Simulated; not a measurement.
# C3H8AlBO at 8 levels of theory: results, times and hardware

C3H8AlBO has 14 atoms, and is taken here as neutral and with spin multiplicity 1. A run at the CCSD(T)/def2-TZVPP level (309 basis functions) took 7.7 min, on 4 threads of an Intel Xeon Platinum 8375C (Ice Lake). Every run below took under ten minutes.

Neighbour distances include: Al–O 1.96 Å, Al–C 1.92 to 1.95 Å, C–O 1.53 Å, B–O 1.35 Å. Single points, run with an electronic-structure code. Each one ran with 4 threads of an Intel Xeon Platinum 8375C (Ice Lake).

| Method | Basis | Energy (hartree) | Correlation energy (hartree) | HOMO–LUMO gap (eV) | Dipole (D) | Wall time | Notes |
| --- | --- | --- | --- | --- | --- | --- | --- |
| PBE-D4 | def2-TZVPP (309 functions) | −461.28230 | – | 2.21 | 1.86 | 3.1 s | also forces |
| r²SCAN-D4 | def2-TZVPP (309 functions) | −461.54832 | – | 2.69 | 2.04 | 5.5 s | also forces |
| B3LYP-D4 | def2-TZVPP (309 functions) | −461.75266 | – | 3.72 | 2.11 | 5.5 s | also forces |
| PBE0-D4 | def2-TZVPP (309 functions) | −461.32976 | – | 4.15 | – | 3.4 s |  |
| ωB97X-V | def2-TZVPP (309 functions) | −461.59831 | – | 8.50 | – | 8.5 s |  |
| B2PLYP | def2-TZVPP (309 functions) | −461.39545 | – | – | – | 6.5 s | 10 frozen orbitals |
| MP2 | def2-QZVPP (595 functions) | −460.79481 | −0.98978 | – | – | 27 s | 10 frozen orbitals |
| CCSD(T) | def2-TZVPP (309 functions) | −460.80283 | −1.01549 | – | – | 7.7 min | 10 frozen orbitals |

On like hardware and at like settings, r²SCAN-D4/def2-TZVPP took about 1.8 times as long as PBE-D4/def2-TZVPP, and B3LYP-D4/def2-TZVPP about 1.8 times. No ratio to PBE-D4/def2-TZVPP is drawn for the other higher levels, since the runs differ in settings.

The CCSD(T)/def2-TZVPP run was launched with `dft run in.yaml --threads 4 --pin off --events-out ev --progress --plain --max-ram 10444MiB`.

Each time is the wall time of a single run on a shared host, where other jobs can slow it. The program was a development build of December 2026, and later builds may differ in speed. Unless noted, its times include a search for a lower state from other starts. Results belong to these settings; their convergence is not shown here.
